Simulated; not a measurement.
# What r²SCAN and PBE0 cost for BSbHO

BSbHO has 4 atoms, and is taken here with a charge of −1 and with spin multiplicity 3, which need not be its ground state. A run at the PBE0/def2-TZVPD level (142 basis functions) needed 11 s, on 1 thread of an Arm Neoverse V2. Every run below took under a minute.

Neighbour distances: B–Sb 2.46 Å, B–O 1.26 Å, B–H 1.23 Å. Single point with forces, computed with an electronic-structure code. Settings: def2-TZVPD (142 functions); unrestricted; core potential. PBE0 took 11 s on 1 thread of an Arm Neoverse V2. Result: energy −340.91827 hartree.

Another geometry was used too. Neighbour distances: B–Sb 2.19 Å, B–O 1.26 Å, B–H 1.20 Å. Single point, computed with an electronic-structure code. Settings: def2-SVPD (83 functions); unrestricted; no search from other starts; core potential. r²SCAN-D4 took 3.9 s on 1 thread of an Arm Neoverse V2. Result: energy −340.94453 hartree.

The PBE0/def2-TZVPD run was launched with `dft run input.yaml --threads 1 --pin off --max-ram 2610MiB --events-out events.jsonl --progress --plain --runs-dir runs`.

Times are wall-clock times, each measured once on a shared host, where other jobs can slow it. The times of the program are those of a development build of December 2026. Unless noted, its times include a search for a lower state from other starts. The results hold for the settings shown, and need not be converged.
